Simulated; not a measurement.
What r²SCAN and CCSD(T) cost for C4H7BBrN

C4H7BBrN (SMILES C#CCB(Br)NC) has 14 atoms, and is taken here as neutral and with spin multiplicity 1. A run at the CCSD(T)/def2-SVP level (151 basis functions) needed 44 s, on 4 threads of an Arm Neoverse V1. Every run below took under a minute.

Neighbour distances include: B–Br 1.96 Å, C–N 1.45 Å, C–C 1.21 to 1.46 Å, B–N 1.39 Å. Single points, run with an electronic-structure code. Each one ran with 4 threads of an Arm Neoverse V1.

Method   Basis                       Energy (hartree)  Correlation energy (hartree)  Wall time  Notes
MP2      def2-TZVPP (332 functions)  −2808.44003       −1.22985                      11 s       15 frozen orbitals
CCSD(T)  def2-SVP (151 functions)    −2807.73752       −1.10061                      44 s       15 frozen orbitals

No ratio is drawn from the two times, since the runs differ in settings.

Another geometry was used too. Neighbour distances include: B–Br 1.91 Å, C–N 1.45 Å, C–C 1.20 to 1.45 Å, B–N 1.38 Å. Single point, run with an electronic-structure code. Settings: def2-SVP (151 functions); no search from other starts. r²SCAN-D4 took 2.6 s on 4 threads of an Arm Neoverse V1. Result: energy −2809.77657 hartree.

The CCSD(T)/def2-SVP run was launched with:
    dft run input.yaml --threads 4 --pin off --max-ram 7830MiB --events-out events.jsonl --progress --plain --runs-dir runs

Times are wall-clock times, each measured once on a host shared with other jobs, which makes it rough. The program was a development build of December 2026, and later builds may differ in speed. Unless noted, its times include a search for a lower state from other starts. The results hold for the settings shown, and need not be converged.
